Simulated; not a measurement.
# C8: results and run times by method

C8 (SMILES [C]=C=C=C=C=C=C=[C]) has 8 atoms, and is taken here as neutral and with spin multiplicity 3, which need not be its ground state. A geometry optimisation at the B2PLYP/cc-pVTZ level (240 basis functions) finished in 45 s, on 8 threads of an Intel Xeon 6975P-C (Granite Rapids).

Neighbour distances at the start: C–C 1.28 to 1.30 Å. Geometry optimisations, run with an electronic-structure code. Settings: cc-pVTZ (240 functions); unrestricted.

| Method | Energy (hartree) | Dipole (D) | Wall time | Hardware | Notes |
| --- | --- | --- | --- | --- | --- |
| LDA | −301.72558 | 0.00 | 16 s | 8 threads, Arm Neoverse V1 |  |
| PBE | −304.15074 | 0.00 | 24 s | 8 threads, Arm Neoverse V1 |  |
| r²SCAN | −304.34938 | 0.00 | 58 s | 8 threads, Arm Neoverse V1 |  |
| HF | −302.65761 | 3.90 | 4.0 min | 8 threads, Arm Neoverse V1 |  |
| B3LYP | −304.52814 | 0.00 | 21 s | 8 threads, Arm Neoverse V1 |  |
| PBE0 | −304.13075 | 0.00 | 19 s | 8 threads, Arm Neoverse V1 |  |
| B2PLYP | −304.25519 | – | 45 s | 8 threads, Intel Xeon 6975P-C (Granite Rapids) | 8 frozen orbitals |

No ratio to PBE is drawn for the higher levels, because of different hardware or possibly different numbers of steps. ⟨S²⟩ of the unrestricted determinant reaches 4.23, against 2.00 for a pure spin state.

The B2PLYP run was launched with `dft run input.yaml --threads 8 --pin off --max-ram 16384MiB --backend cpu --events-out ev --progress --plain --runs-dir out`.

Each time is the wall time of a single run on a host shared with other jobs, which makes it rough. The times of the program are those of a development build of December 2026. Unless noted, its times include a search for a lower state from other starts. Results belong to these settings; their convergence is not shown here.
